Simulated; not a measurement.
# How long does r²SCAN take for GeSi2H5?

GeSi2H5 (SMILES [H+].[H+].[H+].[SiH-2][SiH]=[Ge-2]) has 8 atoms, and is taken here with a charge of −1 and with spin multiplicity 1. A run at the r²SCAN-D4/def2-SVPD level (126 basis functions) finished in 1.6 s, on 2 threads of an Intel Xeon 6975P-C (Granite Rapids).

Neighbour distances: Ge–Si 2.40 Å, Si–Si 2.28 Å, Si–H 1.50 to 1.51 Å. No bond of normal length joins GeSi2H2, H, H and H, which come within 2.12 Å. Single points, computed with an electronic-structure code. Each one ran with 2 threads of an Intel Xeon 6975P-C (Granite Rapids).

| Method | Basis | Energy (hartree) | HOMO–LUMO gap (eV) | Wall time | Notes |
| --- | --- | --- | --- | --- | --- |
| r²SCAN-D4 | def2-SVPD (126 functions) | −2658.32723 | 0.95 | 1.6 s | no search from other starts |
| HF | STO-3G (41 functions) | −2625.28319 | – | 0.18 s |  |

No ratio is drawn from the two times, since the runs differ in settings.

The r²SCAN-D4/def2-SVPD run was launched with `dft run input.yaml --threads 2 --pin off --max-ram 4350MiB --events-out events.jsonl --progress --plain --runs-dir runs`.

Each time is the wall time of a single run on a shared host, where other jobs can slow it. The times of the program are those of a development build of December 2026. Unless noted, its times include a search for a lower state from other starts. The results hold for the settings shown, and need not be converged.
